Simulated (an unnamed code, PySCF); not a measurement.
# C3H4N2OS: results and run times by method

C3H4N2OS (SMILES COc1ncns1) has 11 atoms, and is taken here as neutral and with spin multiplicity 1. A run at the CCSD(T)/def2-SVP level (122 basis functions) needed 17 s in the unnamed code, on 2 threads of an Intel Xeon at 2.7 GHz.

Neighbour distances include: N–S 1.67 Å, C–S 1.74 Å, C–O 1.31 to 1.42 Å, C–N 1.30 to 1.36 Å. Single points, computed with the unnamed code. Hardware for each run: 2 threads of an Intel Xeon at 2.7 GHz.
- MP2 (def2-TZVPP, 284 functions; 11 frozen orbitals): 9.0 s; energy −698.60884 hartree, correlation energy −1.27889 hartree
- CCSD(T) (def2-SVP, 122 functions; 11 frozen orbitals): 17 s; energy −697.93828 hartree, correlation energy −1.10496 hartree

No ratio is drawn from the two times, since the runs differ in settings.

Another geometry was used too. Neighbour distances include: N–S 1.64 Å, C–S 1.76 Å, C–O 1.32 to 1.42 Å, C–N 1.29 to 1.35 Å. NMR calculation with field gradients and fields on a grid, run with PySCF 2.14.0 (with in-house routines). Settings: pcSseg-1 (146 functions); density fitting; PBE0. Result: mean C shielding 46.2 ppm, mean H shielding 26.52 ppm, HOMO–LUMO gap 6.60 eV.

Another geometry was used too. Neighbour distances include: N–S 1.64 Å, C–S 1.77 Å, C–O 1.31 to 1.41 Å, C–N 1.29 to 1.35 Å. Single point, run with the unnamed code. Settings: def2-SVP (122 functions); no search from other starts. r²SCAN-D4 took 2.8 s on 2 threads of an Intel Xeon at 2.7 GHz. Result: energy −699.08260 hartree.

The CCSD(T)/def2-SVP run was launched with `dft run input.yaml --threads 2 --pin off --max-ram 4350MiB --events-out events.jsonl --progress --plain --runs-dir runs`.

Times are wall-clock times, each measured once on a host shared with other jobs, which makes it rough. The times of the unnamed code are those of a development build of December 2026. Unless noted, its times include a search for a lower state from other starts. Results belong to these settings; their convergence is not shown here.
